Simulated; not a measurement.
CH7GeSi at 2 levels of theory: results, times and hardware

CH7GeSi (SMILES [SiH3][CH2][GeH2]) has 10 atoms, and is taken here as neutral and with spin multiplicity 2. A run at the r²SCAN-D4/def2-SVP level (99 basis functions) needed 3.3 s, on 2 threads of an Arm Neoverse V1. Every run below took under ten seconds.

Neighbour distances include: Ge–C 2.01 Å, Si–C 1.90 Å, Ge–H 1.57 Å, Si–H 1.46 to 1.47 Å. Single points, computed with an electronic-structure code. Settings: unrestricted. Each one ran with 2 threads of an Arm Neoverse V1.

Method     Basis                    Energy (hartree)  Wall time  Notes
r²SCAN-D4  def2-SVP (99 functions)  −2408.31683       3.3 s      no search from other starts
HF         STO-3G (39 functions)    −2378.80120       0.75 s

No cost ratio is given, since the runs differ in settings.

The r²SCAN-D4/def2-SVP run was launched with:
    dft run input.yaml --threads 2 --pin off --max-ram 4350MiB --events-out events.jsonl --progress --plain --runs-dir runs

Times are wall-clock times, each measured once on a shared host, where other jobs can slow it. The times of the program are those of a development build of December 2026. Unless noted, its times include a search for a lower state from other starts. Results belong to these settings; their convergence is not shown here.
